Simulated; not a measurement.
In16AlC3P16H9: results and run times by method

The system is a slab of composition In16AlC3P16H9. A run at the HSE06-D3(BJ) level (45 atoms, 2×2×1 k mesh) finished in 46 s, on one NVIDIA H100 GPU and 4 threads of an AMD EPYC 7R13 (Zen 3). Every run below took under a minute.

Cell: 45 atoms, edges of 8.300, 11.738 and 21.725 Å, angles of 90°. Single points, computed with an electronic-structure code. Settings: a 2×2×1 k mesh; no spin polarisation. Hardware for each run: one NVIDIA H100 GPU and 4 threads of an AMD EPYC 7R13 (Zen 3).

Method        Basis        Gap (eV)  Largest force (eV/Å)  Wall time  Notes
PBE-D3(BJ)    PAW, 420 eV  0.79      1.289                 5.2 s      also forces
r²SCAN+rVV10  PAW, 500 eV  1.01      1.508                 14 s       also forces
HSE06-D3(BJ)  PAW, 420 eV  1.37      –                     46 s

No ratio to PBE-D3(BJ) is drawn for r²SCAN+rVV10 or HSE06-D3(BJ), since the runs differ in settings. The gap is 0.58 eV wider with HSE06-D3(BJ) than with PBE-D3(BJ). The forces show that the atoms are well away from equilibrium.

Each time is the wall time of a single run on a shared host, where other jobs can slow it. Other jobs may have used the GPU too. The program was a development build of December 2026, and later builds may differ in speed. Gaps lie between the cell's highest filled and lowest empty level on the k mesh. Results belong to these settings; their convergence is not shown here.
